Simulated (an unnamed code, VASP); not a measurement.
The cost of calculations on Cd2Te2

The system is a slab of composition Cd2Te2. A relaxation of the atoms and part of the cell at the r²SCAN level (4 atoms, 8×8×1 k mesh) finished in 2.7 min in the unnamed code, on 2 threads of an Arm Neoverse V2.

Starting cell: 4 atoms, edges of 4.456, 4.456 and 22.000 Å, angles of 90°. Relaxation of the atoms and part of the cell, run with the unnamed code. Further output: fields on a grid. Settings: plane waves to 500 eV with PAW; an 8×8×1 k mesh; no spin polarisation. r²SCAN took 2.7 min on 2 threads of an Arm Neoverse V2. Result: gap 1.66 eV.

Another structure of this composition, at the start: 4 atoms, edges of 6.410, 4.533 and 18.266 Å, angles of 90°. Relaxation of the atoms, run with VASP 6.6.1. Settings: plane waves to 520 eV with PAW (Cd, Te); a 4×6×1 k mesh; no spin polarisation; PBEsol. Result: gap 1.95 eV.

The r²SCAN run was launched with:
    dft run input.yaml --threads 2 --pin off --max-ram 5120MiB --backend cpu --events-out ev --progress --plain --runs-dir out

Each time is the wall time of a single run on a host shared with other jobs, which makes it rough. The times of the unnamed code are those of a development build of December 2026. Gaps lie between the cell's highest filled and lowest empty level on the k mesh. Results belong to these settings; their convergence is not shown here.
